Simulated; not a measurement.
# Timings for AlBNH5O: r²SCAN, B3LYP and more

AlBNH5O (SMILES [BH2][Al]([NH2])[OH]) has 9 atoms, and is taken here as neutral and with spin multiplicity 1. A geometry optimisation at the B3LYP/6-31G level (50 basis functions) needed 72 s, on 1 thread of an Arm Neoverse V1. Every run below took under five minutes.

Neighbour distances at the start include: Al–O 1.65 Å, Al–N 1.79 Å, Al–B 2.07 Å, O–H 0.95 Å. Geometry optimisations, computed with an electronic-structure code.
- r²SCAN-D4 (STO-3G, 29 functions): 49 s on 1 thread of an Intel Xeon Platinum 8175M (Skylake); energy −395.16332 hartree, dipole 2.16 D
- B3LYP (6-31G, 50 functions; no search from other starts): 72 s on 1 thread of an Arm Neoverse V1; energy −400.25630 hartree, dipole 1.86 D
- BHLYP-D4 (def2-SVP, 85 functions): 77 s on 1 thread of an Intel Xeon Platinum 8488C (Sapphire Rapids); energy −400.03426 hartree, dipole 2.11 D

No ratio to r²SCAN-D4/STO-3G is drawn for B3LYP/6-31G or BHLYP-D4/def2-SVP, since the runs differ in hardware and settings.

The B3LYP/6-31G run was launched with `dft run input.yaml --threads 1 --pin off --max-ram 2048MiB --backend cpu --events-out ev --progress --plain --runs-dir out`.

Each time is the wall time of a single run on a host shared with other jobs, which makes it rough. The times of the program are those of a development build of December 2026. Unless noted, its times include a search for a lower state from other starts. Results belong to these settings; their convergence is not shown here.
